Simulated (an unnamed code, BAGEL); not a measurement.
C2H6BN at 2 levels of theory: results, times and hardware

C2H6BN (SMILES CC1BN1) has 10 atoms, and is taken here as neutral and with spin multiplicity 3, which need not be its ground state. A run at the BHLYP-D4/6-31G* level (68 basis functions) took 2.3 s in the unnamed code, on 2 threads of an Arm Neoverse V1.

Neighbour distances include: C–N 1.47 Å, C–C 1.51 Å, B–N 1.34 Å, B–C 1.56 Å. Single point with forces, run with the unnamed code. Settings: 6-31G* (68 functions); unrestricted; no search from other starts. BHLYP-D4 took 2.3 s on 2 threads of an Arm Neoverse V1. Result: energy −159.09317 hartree, dipole 4.00 D.

Neighbour distances include: C–N 1.47 Å, C–C 1.51 Å, B–N 1.34 Å, B–C 1.56 Å. Single point, computed with BAGEL 1.2.2. Settings: 6-31G* (68 functions); unrestricted; density fitting with qzvpp-jkfit. HF took 2.0 s on 1 thread of an Arm Neoverse V1. Result: energy −158.11712 hartree, dipole 3.42 D.

The BHLYP-D4 run was launched with:
    dft run in.yaml --threads 2 --pin off --events-out ev --progress --plain --max-ram 4352MiB

Each time is the wall time of a single run on a host shared with other jobs, which makes it rough. The unnamed code was a development build of December 2026, and later builds may differ in speed. Results belong to these settings; their convergence is not shown here.
